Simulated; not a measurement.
The cost of calculations on W6

W6 has 6 atoms, and is taken here with a charge of −1 and with spin multiplicity 2. A run at the PBE0-D4/def2-TZVPD level (258 basis functions) finished in 73 s, on 4 threads of an Arm Neoverse V2, building on an earlier run. Every run below took under five minutes.

Neighbour distances: W–W 2.39 to 3.65 Å. Single points, run with an electronic-structure code. Settings: def2-TZVPD (258 functions); unrestricted; no search from other starts; core potential; started from an earlier run. Each one ran with 4 threads of an Arm Neoverse V2.

Method   Energy (hartree)  Wall time  Notes
PBE-D4   −402.84413        25 s       also forces
PBE0-D4  −402.41658        73 s

No ratio is drawn from the two times, since the runs differ in settings. The highest filled level lies above zero in at least one run, where the extra charge is then held only by the finite basis. ⟨S²⟩ of the unrestricted determinant reaches 3.24, against 0.75 for a pure spin state.

The PBE0-D4 run was launched with:
    dft run in.yaml --threads 4 --pin off --events-out ev --progress --plain --max-ram 4787MiB

Each time is the wall time of a single run on a host shared with other jobs, which makes it rough. The program was a development build of December 2026, and later builds may differ in speed. The results hold for the settings shown, and need not be converged.
